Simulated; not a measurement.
# Y16O23 at 3 levels of theory: results, times and hardware

The system is a supercell of composition Y16O23 with a charge of +2 per cell. A run at the HSE06 level (39 atoms, 1×1×1 shifted k mesh) finished in 61 s, on 8 threads of an Arm Neoverse V1, building on an earlier run. Every run below took under five minutes.

Cell: 39 atoms, edges of 9.229 Å, angles of 109.5°, 15.52 Å³ per atom. Single points with forces, run with an electronic-structure code. Settings: a 1×1×1 shifted k mesh; no spin polarisation. Each run used 8 threads of an Arm Neoverse V1.

| Method | Basis | Gap (eV) | Largest force (eV/Å) | Wall time | Notes |
| --- | --- | --- | --- | --- | --- |
| PBE | PAW (an earlier set), 550 eV | 3.38 | 0.005 | 7.6 s |  |
| r²SCAN | PAW (an earlier set), 500 eV | 3.67 | 0.057 | 9.3 s |  |
| HSE06 | PAW (an earlier set), 420 eV | 4.70 | 0.244 | 61 s | started from an earlier run; also populations and analysis of states |

No ratio to PBE is drawn for r²SCAN or HSE06, since the runs differ in settings.

The HSE06 run was launched with `dft run input.yaml --threads 8 --pin off --max-ram 18841MiB --backend cpu --events-out ev --progress --plain --runs-dir out`.

Times are wall-clock times, each measured once on a host shared with other jobs, which makes it rough. The times of the program are those of a development build of December 2026. Gaps lie between the cell's highest filled and lowest empty level on the k mesh. The 1×1×1 mesh is coarse, and a denser one would cost more. Results belong to these settings; their convergence is not shown here.
